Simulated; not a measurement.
# InNH2BrF at 2 levels of theory: results, times and hardware

InNH2BrF has 6 atoms, and is taken here with a charge of −1 and with spin multiplicity 2. A run at the B3LYP5/def2-mTZVPP level (130 basis functions) needed 3.9 s, on 4 threads of an Arm Neoverse V1. Every run below took under ten seconds.

Neighbour distances: In–Br 2.44 Å, In–F 1.94 Å, In–N 2.00 Å, N–H 1.01 Å. Single point, run with an electronic-structure code. Settings: def2-SVP (96 functions); unrestricted; core potential. BHLYP took 8.0 s on 4 threads of an Arm Neoverse V1. Result: energy −2919.56967 hartree.

Another geometry was used too. Neighbour distances: In–Br 2.56 Å, In–F 2.04 Å, In–N 2.10 Å, N–H 1.06 Å. The geometry need not be a minimum. Single point with forces, computed with an electronic-structure code. Settings: def2-mTZVPP (130 functions); unrestricted; core potential. B3LYP5 took 3.9 s on 4 threads of an Arm Neoverse V1. Result: energy −2920.09138 hartree.

The B3LYP5/def2-mTZVPP run was launched with `dft run in.yaml --threads 4 --pin off --events-out ev --progress --plain --max-ram 10444MiB`.

Each time is the wall time of a single run on a host shared with other jobs, which makes it rough. The program was a development build of December 2026, and later builds may differ in speed. Unless noted, its times include a search for a lower state from other starts. The results hold for the settings shown, and need not be converged.
